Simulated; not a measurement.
# The cost of calculations on CH5AlO

CH5AlO has 8 atoms, and is taken here as neutral and with spin multiplicity 1. A run at the CCSD(T)/def2-TZVPP level (174 basis functions) took 13 s, on 2 threads of an Intel Xeon 6975P-C (Granite Rapids).

Neighbour distances: Al–O 1.68 Å, C–O 1.39 Å, C–H 1.10 Å, H–H 0.75 Å. No bond of normal length joins CH3AlO and H2, which come within 2.48 Å. Single points, computed with an electronic-structure code. Each one ran with 2 threads of an Intel Xeon 6975P-C (Granite Rapids).

| Method | Basis | Energy (hartree) | Correlation energy (hartree) | HOMO–LUMO gap (eV) | Wall time | Notes |
| --- | --- | --- | --- | --- | --- | --- |
| BLYP-D4 | def2-TZVPP (174 functions) | −358.80291 | – | – | 1.1 s |  |
| PBE-D4 | def2-TZVPP (174 functions) | −358.54474 | – | – | 1.1 s |  |
| B97M-V | def2-TZVPP (174 functions) | −358.73566 | – | – | 3.9 s |  |
| r²SCAN-D4 | def2-TZVPP (174 functions) | −358.72320 | – | – | 1.6 s |  |
| HF | STO-3G (24 functions) | −353.10726 | – | – | 0.15 s |  |
| B3LYP-D4 | def2-TZVPP (174 functions) | −358.86167 | – | – | 1.4 s |  |
| PBE0-D4 | def2-TZVPP (174 functions) | −358.57162 | – | 5.76 | 1.5 s |  |
| ωB97M-V | def2-TZVPP (174 functions) | −358.75075 | – | – | 3.0 s |  |
| PBE-QIDH | def2-TZVPP (174 functions) | −358.46260 | – | – | 2.3 s | 7 frozen orbitals |
| MP2 | def2-QZVPP (334 functions) | −358.16491 | −0.53834 | – | 9.0 s | 7 frozen orbitals |
| RPA@PBE | def2-TZVPP (174 functions) | −358.43120 | −0.85341 | – | 2.6 s | 7 frozen orbitals |
| CCSD(T) | def2-TZVPP (174 functions) | −358.16578 | −0.55220 | – | 13 s | 7 frozen orbitals |

At the same numerical settings on the same kind of machine, PBE-QIDH/def2-TZVPP took about 2.1 times as long as PBE-D4/def2-TZVPP, RPA@PBE/def2-TZVPP about 2.4 times and CCSD(T)/def2-TZVPP about 11 times. No ratio to PBE-D4/def2-TZVPP is drawn for MP2/def2-QZVPP, since the runs differ in settings.

The CCSD(T)/def2-TZVPP run was launched with `dft run in.yaml --threads 2 --pin off --events-out ev --progress --plain --max-ram 4352MiB`.

Each time is the wall time of a single run on a shared host, where other jobs can slow it. The program was a development build of December 2026, and later builds may differ in speed. Unless noted, its times include a search for a lower state from other starts. Results belong to these settings; their convergence is not shown here.
